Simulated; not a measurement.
# Timings for CH2OS2: PBE, CCSD(T) and more

CH2OS2 has 6 atoms, and is taken here as neutral and with spin multiplicity 1. A run at the CCSD(T)/def2-TZVPP level (174 basis functions) took 38 s, on 2 threads of an Intel Xeon Platinum 8259CL (Cascade Lake). Every run below took under a minute.

Neighbour distances: S–O 1.64 to 1.78 Å, C–S 1.52 Å, S–H 1.35 Å, C–H 1.08 Å. Single points, run with an electronic-structure code. Settings: def2-TZVPP (174 functions). Each run used 2 threads of an Intel Xeon Platinum 8259CL (Cascade Lake).

| Method | Energy (hartree) | Correlation energy (hartree) | HOMO–LUMO gap (eV) | Wall time | Notes |
| --- | --- | --- | --- | --- | --- |
| PBE-D4 | −910.42026 | – | – | 2.0 s |  |
| r²SCAN-D4 | −910.76089 | – | – | 4.3 s |  |
| B3LYP-D4 | −910.91464 | – | – | 2.9 s |  |
| PBE0-D4 | −910.46652 | – | 4.73 | 3.0 s |  |
| ωB97M-V | −910.78933 | – | – | 8.0 s |  |
| CCSD(T) | −909.70850 | −0.82528 | – | 38 s | 12 frozen orbitals |

On like hardware and at like settings, r²SCAN-D4 took about 2.2 times as long as PBE-D4, ωB97M-V about 4.1 times and CCSD(T) about 19 times.

The CCSD(T) run was launched with `dft run in.yaml --threads 2 --pin off --events-out ev --progress --plain --max-ram 4352MiB`.

Times are wall-clock times, each measured once on a host shared with other jobs, which makes it rough. The program was a development build of December 2026, and later builds may differ in speed. Unless noted, its times include a search for a lower state from other starts. Results belong to these settings; their convergence is not shown here.
